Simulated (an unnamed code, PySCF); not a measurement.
# How long does PBE0 take for C3H9PSi?

C3H9PSi (SMILES [SiH3]C1CPC1) has 14 atoms, and is taken here as neutral and with spin multiplicity 1. An NMR calculation at the PBE0/pcSseg-1 level (144 basis functions) needed 11 s in PySCF, on 1 thread of an Arm Neoverse V2.

Neighbour distances include: C–P 1.88 Å, Si–C 1.90 Å, C–C 1.54 Å, P–H 1.41 Å. Single points, computed with the unnamed code. Each run used 2 threads of an Intel Xeon at 2.7 GHz.
- r²SCAN-D4 (def2-SVP, 123 functions; no search from other starts): energy −750.12946 hartree
- HF (STO-3G, 42 functions): energy −739.98247 hartree

Neighbour distances include: C–P 1.88 Å, Si–C 1.90 Å, C–C 1.54 Å, P–H 1.41 Å. NMR calculation with field gradients, computed with PySCF 2.14.0 (with in-house routines). Settings: pcSseg-1 (144 functions); density fitting. PBE0 took 11 s on 1 thread of an Arm Neoverse V2. Result: mean C shielding 162.2 ppm, mean H shielding 28.72 ppm, HOMO–LUMO gap 6.83 eV.

The r²SCAN-D4/def2-SVP run was launched with `dft run input.yaml --threads 2 --pin off --max-ram 4350MiB --events-out events.jsonl --progress --plain --runs-dir runs`.

Times are wall-clock times, each measured once on a shared host, where other jobs can slow it. The unnamed code was a development build of December 2026. The results hold for the settings shown, and need not be converged.
